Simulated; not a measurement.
SbPH4O at 11 levels of theory: results, times and hardware

SbPH4O (SMILES O[PH][SbH2]) has 7 atoms, and is taken here as neutral and with spin multiplicity 1. A run at the CCSD(T)/def2-TZVPP level (179 basis functions) took 2.6 min, on 2 threads of an Intel Xeon at 2.5 GHz.

Neighbour distances include: Sb–P 2.54 Å, P–O 1.65 Å, Sb–H 1.71 to 1.72 Å, P–H 1.43 Å. Single points, computed with an electronic-structure code. Settings: core potential. Each run used 2 threads of an Intel Xeon at 2.5 GHz.

Method     Basis                       Energy (hartree)  Correlation energy (hartree)  HOMO–LUMO gap (eV)  Dipole (D)  Wall time  Notes
LDA        def2-TZVPP (179 functions)  −657.09369        –                             4.21                –           7.5 s
BLYP-D4    def2-TZVPP (179 functions)  −659.22914        –                             4.19                –           9.6 s
B97M-V     def2-TZVPP (179 functions)  −659.17094        –                             4.64                –           28 s
r²SCAN-D4  def2-TZVPP (179 functions)  −659.31414        –                             4.70                1.67        20 s       also forces
BHLYP-D4   def2-TZVPP (179 functions)  −659.18097        –                             7.61                –           13 s
HSE06-D4   def2-TZVPP (179 functions)  −659.07027        –                             5.25                –           15 s
PBE0-D4    def2-TZVPP (179 functions)  −659.08278        –                             6.00                –           13 s
B2PLYP     def2-TZVPP (179 functions)  −658.89690        –                             –                   –           24 s       10 frozen orbitals
MP2        def2-QZVPP (329 functions)  −658.27560        −1.02429                      –                   –           59 s       10 frozen orbitals
RPA@PBE    def2-TZVPP (179 functions)  −658.34652        −1.15994                      –                   –           16 s       10 frozen orbitals
CCSD(T)    def2-TZVPP (179 functions)  −658.03532        −0.79986                      –                   –           2.6 min    10 frozen orbitals

At the same numerical settings on the same kind of machine, CCSD(T)/def2-TZVPP took about 10 times as long as RPA@PBE/def2-TZVPP. A busy host probably lengthened the run of LDA/def2-TZVPP.

The CCSD(T)/def2-TZVPP run was launched with:
    dft run in.yaml --threads 2 --pin off --events-out ev --progress --plain --max-ram 4352MiB

Times are wall-clock times, each measured once on a host shared with other jobs, which makes it rough. The program was a development build of December 2026, and later builds may differ in speed. Unless noted, its times include a search for a lower state from other starts. The results hold for the settings shown, and need not be converged.
